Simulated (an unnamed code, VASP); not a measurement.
How long does HSE06 take for Ga5Al3O12?

The system is a periodic cell of composition Ga5Al3O12. A run at the HSE06 level (160 atoms, 1×1×1 k mesh) finished in 75 s in the unnamed code, on one NVIDIA GB200 GPU and 8 threads of an Arm Neoverse V2.

Cell: 160 atoms, space group P1, edges of 12.127, 11.992 and 11.480 Å, angles of 90°, 103.8° and 90°, 10.13 Å³ per atom. Single point with forces, populations and analysis of states, run with the unnamed code. Settings: plane waves to 420 eV with PAW; a 1×1×1 k mesh; no spin polarisation. HSE06 took 75 s on one NVIDIA GB200 GPU and 8 threads of an Arm Neoverse V2. Result: gap 4.83 eV, largest force 0.228 eV/Å.

The cell is the same as above. Single point with forces, stress and fields on a grid, computed with VASP 6.6.1. Settings: plane waves to 520 eV with PAW (Al, Ga_d, O); a 1×1×1 shifted k mesh; no spin polarisation; PBEsol. Result: gap 4.44 eV, pressure 0.3 GPa, largest force 0.031 eV/Å.

The HSE06 run was launched with:
    dft run in.yaml --threads 8 --pin off --max-ram 118750MiB --runs-dir r --events-out ev --progress --plain --backend cuda --devices 0, --max-vram 170GiB

Times are wall-clock times, each measured once on a shared host, where other jobs can slow it. Other jobs may have used the GPU too. The unnamed code was a development build of December 2026, and later builds may differ in speed. Gaps are read on the k mesh, which can miss the band edges. The results hold for the settings shown, and need not be converged.
